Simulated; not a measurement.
# Timings for AlSiH3OCl2: PBE, PBE0 and more

AlSiH3OCl2 has 8 atoms, and is taken here with a charge of −1 and with spin multiplicity 2. A run at the PBE0-D4/def2-TZVPD level (245 basis functions) needed 15 s, on 4 threads of an Arm Neoverse V2, building on an earlier run. Every run below took under a minute.

Neighbour distances: Al–Cl 2.08 Å, Si–O 1.65 Å, Al–O 1.68 Å, Si–H 1.49 Å. Single points, run with an electronic-structure code. Settings: def2-TZVPD (245 functions); unrestricted; no search from other starts; started from an earlier run. Hardware for each run: 4 threads of an Arm Neoverse V2.
- PBE-D4: 5.5 s; energy −1528.94065 hartree
- r²SCAN-D4: 15 s; energy −1529.53398 hartree
- PBE0-D4: 15 s; energy −1529.06326 hartree

No ratio to PBE-D4 is drawn for r²SCAN-D4 or PBE0-D4, because of a start from an earlier run. The highest filled level lies above zero in at least one run, where the extra charge is then held only by the finite basis.

The PBE0-D4 run was launched with `dft run in.yaml --threads 4 --pin off --events-out ev --progress --plain --max-ram 3916MiB`.

Times are wall-clock times, each measured once on a host shared with other jobs, which makes it rough. The program was a development build of December 2026, and later builds may differ in speed. The results hold for the settings shown, and need not be converged.
